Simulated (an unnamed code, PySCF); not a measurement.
# C4H5N3Si: results and run times by method

C4H5N3Si (SMILES N#Cc1ccn([SiH3])n1) has 13 atoms, and is taken here as neutral and with spin multiplicity 1. A run at the CCSD(T)/def2-SVP level (141 basis functions) took 17 s in the unnamed code, on 2 threads of an Intel Xeon 6975P-C (Granite Rapids).

Neighbour distances include: Si–N 1.79 Å, N–N 1.35 Å, C–N 1.16 to 1.37 Å, C–C 1.38 to 1.43 Å. Single points, run with the unnamed code. Each one ran with 2 threads of an Intel Xeon 6975P-C (Granite Rapids).

| Method | Basis | Energy (hartree) | Correlation energy (hartree) | Wall time | Notes |
| --- | --- | --- | --- | --- | --- |
| MP2 | def2-TZVPP (329 functions) | −608.10037 | −1.33344 | 10 s | 12 frozen orbitals |
| CCSD(T) | def2-SVP (141 functions) | −607.48144 | −1.17911 | 17 s | 12 frozen orbitals |

No ratio is drawn from the two times, since the runs differ in settings.

Another geometry was used too. Neighbour distances include: Si–N 1.77 Å, N–N 1.33 Å, C–N 1.15 to 1.36 Å, C–C 1.37 to 1.42 Å. NMR calculation with field gradients, run with PySCF 2.14.0 (with in-house routines). Settings: pcSseg-1 (168 functions); density fitting; PBE0. Result: mean C shielding 57.5 ppm, mean H shielding 25.72 ppm, HOMO–LUMO gap 6.93 eV.

Neighbour distances include: Si–N 1.77 Å, N–N 1.33 Å, C–N 1.15 to 1.36 Å, C–C 1.37 to 1.42 Å. Single point, run with the unnamed code. Settings: def2-SVP (141 functions); no search from other starts. r²SCAN-D4 took 1.6 s on 2 threads of an Intel Xeon 6975P-C (Granite Rapids). Result: energy −608.61740 hartree, HOMO–LUMO gap 5.24 eV.

The CCSD(T)/def2-SVP run was launched with `dft run input.yaml --threads 2 --pin off --max-ram 5220MiB --events-out events.jsonl --progress --plain --runs-dir runs`.

Times are wall-clock times, each measured once on a shared host, where other jobs can slow it. The times of the unnamed code are those of a development build of December 2026. Unless noted, its times include a search for a lower state from other starts. Results belong to these settings; their convergence is not shown here.
